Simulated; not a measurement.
# The cost of calculations on GeHSClF2

GeHSClF2 (SMILES [F][Ge]([F])([SH])[Cl]) has 6 atoms, and is taken here as neutral and with spin multiplicity 1. A run at the CCSD(T)/def2-SVP level (101 basis functions) finished in 52 s, on 1 thread of an Arm Neoverse V1. Every run below took under a minute.

Neighbour distances: Ge–Cl 2.11 Å, Ge–S 2.17 Å, Ge–F 1.71 Å, S–H 1.35 Å. Single points, run with an electronic-structure code. Hardware for each run: 1 thread of an Arm Neoverse V1.

| Method | Basis | Energy (hartree) | Correlation energy (hartree) | HOMO–LUMO gap (eV) | Wall time | Notes |
| --- | --- | --- | --- | --- | --- | --- |
| BLYP | def2-SVP (101 functions) | −3135.16313 | – | 4.73 | 9.3 s |  |
| PBE | def2-SVP (101 functions) | −3134.27491 | – | 4.83 | 9.3 s |  |
| r²SCAN | def2-SVP (101 functions) | −3134.99927 | – | 5.39 | 21 s |  |
| HF | def2-SVP (101 functions) | −3131.30834 | – | 14.45 | 4.5 s |  |
| B3LYP | 6-31G* (105 functions) | −3135.57362 | – | 6.39 | 14 s |  |
| PBE0 | def2-SVP (101 functions) | −3134.39838 | – | 7.20 | 11 s |  |
| MP2 | def2-SVP (101 functions) | −3132.16342 | −0.85508 | – | 5.7 s | 21 frozen orbitals |
| CCSD(T) | def2-SVP (101 functions) | −3132.20369 | −0.89535 | – | 52 s | 21 frozen orbitals |

At the same numerical settings on the same kind of machine, r²SCAN/def2-SVP took about 2.3 times as long as PBE/def2-SVP, PBE0/def2-SVP about 1.2 times and MP2/def2-SVP about 0.61 times. A ratio under one can come from fewer iterations or a quieter host. No ratio to PBE/def2-SVP is drawn for B3LYP/6-31G* or CCSD(T)/def2-SVP, since the runs differ in settings. MP2/def2-SVP gives 96 % of the correlation energy of CCSD(T)/def2-SVP.

The CCSD(T)/def2-SVP run was launched with `dft run in.yaml --threads 1 --pin off --max-ram 2610MiB --events-out events.jsonl --progress --plain --runs-dir runs`.

Each time is the wall time of a single run on a host shared with other jobs, which makes it rough. The times of the program are those of a development build of December 2026. Unless noted, its times include a search for a lower state from other starts. The results hold for the settings shown, and need not be converged.
